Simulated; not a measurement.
# PtPdSe2: results and run times by method

The system is a crystal of composition PtPdSe2. A run at the r²SCAN level (16 atoms, 6×6×6 k mesh) finished in 1.9 min, on 1 thread of an AMD EPYC 9R45 (Zen 5). Every run below took under five minutes.

Cell: 16 atoms, space group P4_2/m, edges of 6.824, 6.824 and 6.997 Å, angles of 90°, 20.37 Å³ per atom. Single points with forces and stress, run with an electronic-structure code. Settings: no spin polarisation. Each run used 1 thread of an AMD EPYC 9R45 (Zen 5).
- PBE (plane waves to 420 eV with PAW; 4×4×4 mesh): 21 s; no gap, pressure 0.1 GPa, largest force 0.016 eV/Å
- r²SCAN (plane waves to 500 eV with PAW; 6×6×6 mesh): 1.9 min; no gap, pressure −2.5 GPa, largest force 0.113 eV/Å

No cost ratio is given, since the runs differ in settings.

The r²SCAN run was launched with `dft run input.yaml --threads 1 --pin off --max-ram 2560MiB --backend cpu --events-out ev --progress --plain --runs-dir out`.

Each time is the wall time of a single run on a shared host, where other jobs can slow it. The times of the program are those of a development build of December 2026. Results belong to these settings; their convergence is not shown here.
